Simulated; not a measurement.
# What r²SCAN and HSE06 cost for AlGe30As

The system is an interface cell of composition AlGe30As. A run at the HSE06 level (32 atoms, 4×3×1 k mesh) took 31 s, on one NVIDIA GB200 GPU and 8 threads of an Arm Neoverse V2.

Cell: 32 atoms, edges of 4.012, 5.674 and 32.210 Å, angles of 90°. Single points with forces, populations and analysis of states, run with an electronic-structure code. Settings: a 4×3×1 k mesh; no spin polarisation. Hardware for each run: one NVIDIA GB200 GPU and 8 threads of an Arm Neoverse V2.
- r²SCAN (plane waves to 500 eV with PAW): 3.9 s; gap 0.36 eV, largest force 0.047 eV/Å
- HSE06 (plane waves to 420 eV with PAW): 31 s; gap 0.76 eV, largest force 0.045 eV/Å

No ratio is drawn from the two times, since the runs differ in settings.

The HSE06 run was launched with `dft run in.yaml --threads 8 --pin off --max-ram 118750MiB --runs-dir r --events-out ev --progress --plain --backend cuda --devices 0, --max-vram 170GiB`.

Each time is the wall time of a single run on a host shared with other jobs, which makes it rough. Other jobs may have used the GPU too. The times of the program are those of a development build of December 2026. Gaps lie between the cell's highest filled and lowest empty level on the k mesh. The results hold for the settings shown, and need not be converged.
